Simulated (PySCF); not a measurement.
# What ωB97X-D and PBE0 cost for C7H13NSi

C7H13NSi (SMILES CCc1cc(C)n([SiH3])c1) has 22 atoms, and is taken here as neutral and with spin multiplicity 1. An NMR calculation at the PBE0/pcSseg-1 level (225 basis functions) needed 89 s in PySCF, on 1 thread of an Arm Neoverse N1.

Neighbour distances include: Si–N 1.77 Å, C–N 1.39 Å, C–C 1.37 to 1.53 Å, Si–H 1.49 Å. NMR calculations, computed with PySCF 2.14.0 (with in-house routines). Settings: pcSseg-1 (225 functions); density fitting. Each one ran with 1 thread of an Arm Neoverse N1.

| Method | Mean C shielding (ppm) | Mean H shielding (ppm) | HOMO–LUMO gap (eV) | Wall time | Notes |
| --- | --- | --- | --- | --- | --- |
| PBE0 | 102.6 | 27.94 | 6.53 | 89 s | continuum solvent, tetrahydrofuran |
| ωB97X-D | 102.0 | 28.16 | 9.83 | 1.9 min |  |

No cost ratio is given, since the runs differ in settings.

Times are wall-clock times, each measured once on a host shared with other jobs, which makes it rough. The results hold for the settings shown, and need not be converged.
